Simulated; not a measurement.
# The cost of calculations on Ga63P65

The system is a supercell of composition Ga63P65 with a charge of +1 per cell. A run at the HSE06 level (128 atoms, 1×1×1 shifted k mesh) needed 5.0 min, on one NVIDIA H100 GPU and 4 threads of an AMD EPYC 7R13 (Zen 3), building on an earlier run. Every run below took under ten minutes.

Cell: 128 atoms, edges of 15.420 Å, angles of 60°, 20.25 Å³ per atom. Single points with forces, run with an electronic-structure code. Settings: spin-polarised; total moment held. Hardware for each run: one NVIDIA H100 GPU and 4 threads of an AMD EPYC 7R13 (Zen 3).

| Method | Basis | k mesh | Gap (eV) | Largest force (eV/Å) | Net moment (μB) | Wall time | Notes |
| --- | --- | --- | --- | --- | --- | --- | --- |
| PBE | PAW (an earlier set), 420 eV | 2×2×2 shifted | none | 0.233 | 1.00 | 96 s | started from an earlier run; also populations, field gradients and analysis of states |
| r²SCAN | PAW (an earlier set), 500 eV | 2×2×2 shifted | 0.14 | 0.243 | 1.00 | 42 s |  |
| HSE06 | PAW (an earlier set), 420 eV | 1×1×1 shifted | – | 0.093 | – | 5.0 min | started from an earlier run; also populations, field gradients and analysis of states |

No ratio to PBE is drawn for r²SCAN or HSE06, since the runs differ in settings. At one k point in this cell, the results of HSE06 may be off.

Each time is the wall time of a single run on a shared host, where other jobs can slow it. Other jobs may have used the GPU too. The program was a development build of December 2026, and later builds may differ in speed. With spin, its times can include a search for a lower state. Gaps lie between the cell's highest filled and lowest empty level on the k mesh. Results belong to these settings; their convergence is not shown here.
